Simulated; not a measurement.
# NaTaO3 at 2 levels of theory: results, times and hardware

The system is a crystal of composition NaTaO3. A run at the r²SCAN level (10 atoms, 6×6×6 k mesh) finished in 20 s, on 2 threads of an Arm Neoverse V1.

Cell: 10 atoms, space group P4/mbm, edges of 5.480, 5.480 and 3.955 Å, angles of 90°, 11.87 Å³ per atom. Single points with forces, stress and bands on a path, computed with an electronic-structure code. Settings: a 6×6×6 k mesh; no spin polarisation. Each run used 2 threads of an Arm Neoverse V1.
- PBE (plane waves to 420 eV with PAW): 8.4 s; gap 2.41 eV, pressure 5.3 GPa, largest force 0.082 eV/Å
- r²SCAN (plane waves to 500 eV with PAW): 20 s; gap 2.83 eV, pressure 0.0 GPa, largest force 0.001 eV/Å

No cost ratio is given, since the runs differ in settings.

The r²SCAN run was launched with `dft run input.yaml --threads 2 --pin off --max-ram 3686MiB --backend cpu --events-out ev --progress --plain --runs-dir out`.

Times are wall-clock times, each measured once on a shared host, where other jobs can slow it. The program was a development build of December 2026, and later builds may differ in speed. Gaps are read on the k mesh, which can miss the band edges. Results belong to these settings; their convergence is not shown here.
